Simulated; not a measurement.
# The cost of calculations on C3H6BN

C3H6BN (SMILES BNC=C=C) has 11 atoms, and is taken here as neutral and with spin multiplicity 1. A run at the CCSD(T)/def2-TZVPP level (239 basis functions) finished in 9.9 min, on 2 threads of an Arm Neoverse V2.

Neighbour distances include: C–N 1.40 Å, B–N 1.39 Å, C–C 1.30 to 1.31 Å, N–H 1.01 Å. Single points, computed with an electronic-structure code. Each run used 2 threads of an Arm Neoverse V2.

| Method | Basis | Energy (hartree) | Correlation energy (hartree) | HOMO–LUMO gap (eV) | Dipole (D) | Wall time | Notes |
| --- | --- | --- | --- | --- | --- | --- | --- |
| LDA | def2-TZVPP (239 functions) | −195.73195 | – | 4.28 | – | 1.7 s |  |
| revPBE-D4 | def2-TZVPP (239 functions) | −197.53488 | – | 4.35 | – | 3.0 s |  |
| B97M-V | def2-TZVPP (239 functions) | −197.57223 | – | 4.77 | – | 13 s |  |
| r²SCAN-D4 | def2-TZVPP (239 functions) | −197.44597 | – | 4.77 | 1.56 | 6.5 s | also forces |
| HSE06-D4 | def2-TZVPP (239 functions) | −197.31275 | – | 5.54 | – | 3.9 s |  |
| LC-ωPBE | def2-TZVPP (239 functions) | −197.41833 | – | 11.10 | – | 3.4 s |  |
| PBE0-D4 | def2-TZVPP (239 functions) | −197.32469 | – | 6.31 | – | 3.7 s |  |
| B2PLYP | def2-TZVPP (239 functions) | −197.39048 | – | – | – | 7.5 s | 5 frozen orbitals |
| MP2 | def2-QZVPP (465 functions) | −197.10954 | −0.83072 | – | – | 34 s | 5 frozen orbitals |
| RPA@PBE | def2-TZVPP (239 functions) | −197.51307 | −1.29246 | – | – | 8.0 s | 5 frozen orbitals |
| CCSD(T) | def2-TZVPP (239 functions) | −197.12627 | −0.85633 | – | – | 9.9 min | 5 frozen orbitals |

At the same numerical settings on the same kind of machine, B2PLYP/def2-TZVPP took about 4.5 times as long as LDA/def2-TZVPP, RPA@PBE/def2-TZVPP about 4.8 times and CCSD(T)/def2-TZVPP about 360 times. No ratio to LDA/def2-TZVPP is drawn for r²SCAN-D4/def2-TZVPP or MP2/def2-QZVPP, since the runs differ in settings.

The CCSD(T)/def2-TZVPP run was launched with `dft run in.yaml --threads 2 --pin off --events-out ev --progress --plain --max-ram 4352MiB`.

Each time is the wall time of a single run on a shared host, where other jobs can slow it. The times of the program are those of a development build of December 2026. Unless noted, its times include a search for a lower state from other starts. The results hold for the settings shown, and need not be converged.
